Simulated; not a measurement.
# C2H8GaSi at 2 levels of theory: results, times and hardware

C2H8GaSi (SMILES [SiH3]C[CH2][GaH]) has 12 atoms, and is taken here as neutral and with spin multiplicity 2. A run at the r²SCAN-D4/def2-SVP level (118 basis functions) finished in 4.8 s, on 2 threads of an Intel Xeon Platinum 8488C (Sapphire Rapids).

Neighbour distances include: Ga–C 2.22 Å, Si–C 1.91 Å, C–C 1.52 Å, Ga–H 1.89 Å. Single points, run with an electronic-structure code. Settings: unrestricted. Each one ran with 2 threads of an Intel Xeon Platinum 8488C (Sapphire Rapids).

| Method | Basis | Energy (hartree) | Wall time | Notes |
| --- | --- | --- | --- | --- |
| r²SCAN-D4 | def2-SVP (118 functions) | −2294.80708 | 4.8 s | no search from other starts |
| HF | STO-3G (45 functions) | −2265.99348 | 5.4 s |  |

No ratio is drawn from the two times, since the runs differ in settings. ⟨S²⟩ of the unrestricted determinant reaches 1.22, against 0.75 for a pure spin state.

The r²SCAN-D4/def2-SVP run was launched with `dft run input.yaml --threads 2 --pin off --max-ram 4350MiB --events-out events.jsonl --progress --plain --runs-dir runs`.

Times are wall-clock times, each measured once on a host shared with other jobs, which makes it rough. The program was a development build of December 2026, and later builds may differ in speed. Unless noted, its times include a search for a lower state from other starts. Results belong to these settings; their convergence is not shown here.
